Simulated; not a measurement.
# C5H5FN2 at 3 levels of theory: results, times and hardware

C5H5FN2 (SMILES CC=C1N=CC(F)=N1) has 13 atoms, and is taken here as neutral and with spin multiplicity 1. A run at the CCSD(T)/def2-SVP level (137 basis functions) finished in 71 s, on 2 threads of an Intel Xeon at 2.5 GHz (Skylake/Cascade Lake). Every run below took under five minutes.

Neighbour distances: C–F 1.32 Å, C–N 1.28 to 1.41 Å, C–C 1.36 to 1.49 Å, C–H 1.09 to 1.10 Å. Single points, run with an electronic-structure code. Each one ran with 2 threads of an Intel Xeon at 2.5 GHz (Skylake/Cascade Lake).

| Method | Basis | Energy (hartree) | Correlation energy (hartree) | Wall time | Notes |
| --- | --- | --- | --- | --- | --- |
| MP2 | def2-TZVPP (318 functions) | −402.13168 | −1.43021 | 32 s | 8 frozen orbitals |
| CCSD(T) | def2-SVP (137 functions) | −401.47747 | −1.24130 | 71 s | 8 frozen orbitals |

No cost ratio is given, since the runs differ in settings.

Another geometry was used too. Neighbour distances: C–F 1.32 Å, C–N 1.29 to 1.39 Å, C–C 1.35 to 1.47 Å, C–H 1.07 to 1.09 Å. Single point, computed with an electronic-structure code. Settings: def2-SVP (137 functions); no search from other starts. r²SCAN-D4 took 4.5 s on 2 threads of an Intel Xeon at 2.5 GHz (Skylake/Cascade Lake). Result: energy −402.33648 hartree, HOMO–LUMO gap 3.35 eV.

The CCSD(T)/def2-SVP run was launched with `dft run input.yaml --threads 2 --pin off --max-ram 5220MiB --events-out events.jsonl --progress --plain --runs-dir runs`.

Each time is the wall time of a single run on a host shared with other jobs, which makes it rough. The times of the program are those of a development build of December 2026. Unless noted, its times include a search for a lower state from other starts. The results hold for the settings shown, and need not be converged.
